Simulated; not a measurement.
# Timings for AlPH6O: B3LYP and PBE0

AlPH6O has 9 atoms, and is taken here as neutral and with spin multiplicity 1. A geometry optimisation at the PBE0-D4/def2-mTZVP level (86 basis functions) took 25 s, on 2 threads of an Intel Xeon Platinum 8259CL (Cascade Lake). Every run below took under a minute.

Neighbour distances at the start include: Al–P 2.29 Å, Al–O 1.71 Å, P–H 1.43 Å, Al–H 1.58 Å. No bond of normal length joins AlPH4O and H2, which come within 2.21 Å. Geometry optimisation, run with an electronic-structure code. Settings: def2-SVP (80 functions). B3LYP took 24 s on 1 thread of an Intel Xeon 6975P-C (Granite Rapids). Result: energy −662.43720 hartree, dipole 1.95 D.

Neighbour distances at the start include: Al–P 2.29 Å, Al–O 1.70 Å, P–H 1.43 Å, Al–H 1.59 Å. No bond of normal length joins AlPH4O and H2, which come within 2.50 Å. Geometry optimisation, computed with an electronic-structure code. Settings: def2-mTZVP (86 functions). PBE0-D4 took 25 s on 2 threads of an Intel Xeon Platinum 8259CL (Cascade Lake). Result: energy −662.33938 hartree, dipole 1.75 D.

The PBE0-D4/def2-mTZVP run was launched with `dft run input.yaml --threads 2 --pin off --max-ram 3072MiB --backend cpu --events-out ev --progress --plain --runs-dir out`.

Times are wall-clock times, each measured once on a shared host, where other jobs can slow it. The times of the program are those of a development build of December 2026. Unless noted, its times include a search for a lower state from other starts. Results belong to these settings; their convergence is not shown here.
